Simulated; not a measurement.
# What r²SCAN and CCSD(T) cost for BSiClF

BSiClF (SMILES F[Si+]=BCl) has 4 atoms, and is taken here with a charge of +1 and with spin multiplicity 1. A run at the CCSD(T)/def2-TZVPP level (146 basis functions) took 26 s, on 1 thread of an Intel Xeon Platinum 8259CL (Cascade Lake). Every run below took under a minute.

Neighbour distances: Si–F 1.63 Å, B–Cl 1.64 Å, B–Si 2.30 Å. Single points, run with an electronic-structure code. Hardware for each run: 1 thread of an Intel Xeon Platinum 8259CL (Cascade Lake).
- PBE0 (def2-TZVPD, 166 functions; also forces): 6.6 s; energy −873.75811 hartree, HOMO–LUMO gap 4.23 eV
- CCSD(T) (def2-TZVPP, 146 functions; 12 frozen orbitals): 26 s; energy −873.01821 hartree, correlation energy −0.65067 hartree

No ratio is drawn from the two times, since the runs differ in settings.

Another geometry was used too. Neighbour distances: Si–F 1.58 Å, B–Cl 1.57 Å, B–Si 1.92 Å. Single point, computed with an electronic-structure code. Settings: def2-SVP (64 functions); no search from other starts. r²SCAN-D4 took 2.4 s on 1 thread of an Intel Xeon Platinum 8259CL (Cascade Lake). Result: energy −873.60309 hartree, HOMO–LUMO gap 1.31 eV.

The CCSD(T)/def2-TZVPP run was launched with `dft run input.yaml --threads 1 --pin off --max-ram 2610MiB --events-out events.jsonl --progress --plain --runs-dir runs`.

Times are wall-clock times, each measured once on a shared host, where other jobs can slow it. The program was a development build of December 2026, and later builds may differ in speed. Unless noted, its times include a search for a lower state from other starts. The results hold for the settings shown, and need not be converged.
